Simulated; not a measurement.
# CH3AlClI at 8 levels of theory: results, times and hardware

CH3AlClI (SMILES [CH3][Al]([Cl])[I]) has 7 atoms, and is taken here as neutral and with spin multiplicity 3, which need not be its ground state. A run at the MP2/def2-SVP level (91 basis functions) took 54 s, on 1 thread of an Arm Neoverse V1. Every run below took under five minutes.

Neighbour distances: Al–I 2.47 Å, Al–Cl 2.09 Å, Al–C 1.93 Å, C–H 1.09 Å. Single points, computed with an electronic-structure code. Settings: def2-SVP (91 functions); unrestricted; core potential. Each run used 1 thread of an Arm Neoverse V1.

| Method | Energy (hartree) | Correlation energy (hartree) | Wall time | Notes |
| --- | --- | --- | --- | --- |
| PBE | −1039.54673 | – | 91 s |  |
| revPBE | −1039.83391 | – | 86 s |  |
| HF | −1037.38425 | – | 50 s |  |
| B3LYP | −1040.06297 | – | 2.7 min |  |
| BHLYP | −1039.85164 | – | 61 s |  |
| PBE0 | −1039.63476 | – | 70 s |  |
| B2PLYP | −1039.32405 | – | 83 s | 15 frozen orbitals |
| MP2 | −1037.81884 | −0.43459 | 54 s | 15 frozen orbitals |

No ratio to PBE is drawn for the higher levels, because of searches for a lower state.

The MP2 run was launched with `dft run in.yaml --threads 1 --pin off --max-ram 2610MiB --events-out events.jsonl --progress --plain --runs-dir runs`.

Times are wall-clock times, each measured once on a host shared with other jobs, which makes it rough. The program was a development build of December 2026, and later builds may differ in speed. Unless noted, its times include a search for a lower state from other starts. Results belong to these settings; their convergence is not shown here.
